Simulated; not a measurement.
What PBE and HSE06 cost for Ti7ZnO15

The system is a supercell of composition Ti7ZnO15. A run at the HSE06 level (23 atoms, 1×1×1 shifted k mesh) finished in 16 s, on 8 threads of an Arm Neoverse V2. Every run below took under a minute.

Cell: 23 atoms, edges of 6.567, 6.567 and 5.927 Å, angles of 90°, 11.11 Å³ per atom. Single points with forces, run with an electronic-structure code. Settings: no spin polarisation. Hardware for each run: 8 threads of an Arm Neoverse V2.

Method  Basis                         k mesh         Gap (eV)  Largest force (eV/Å)  Wall time
PBE     PAW (an earlier set), 420 eV  2×2×2 shifted  2.71      0.175                 3.1 s
r²SCAN  PAW (an earlier set), 500 eV  1×1×1 shifted  3.10      0.161                 2.8 s
HSE06   PAW (an earlier set), 420 eV  1×1×1 shifted  4.35      0.546                 16 s

No ratio to PBE is drawn for r²SCAN or HSE06, since the runs differ in settings.

The HSE06 run was launched with:
    dft run input.yaml --threads 8 --pin off --max-ram 19783MiB --backend cpu --events-out ev --progress --plain --runs-dir out

Each time is the wall time of a single run on a shared host, where other jobs can slow it. The times of the program are those of a development build of December 2026. Gaps lie between the cell's highest filled and lowest empty level on the k mesh. The 1×1×1 mesh is coarse, and a denser one would cost more. Results belong to these settings; their convergence is not shown here.
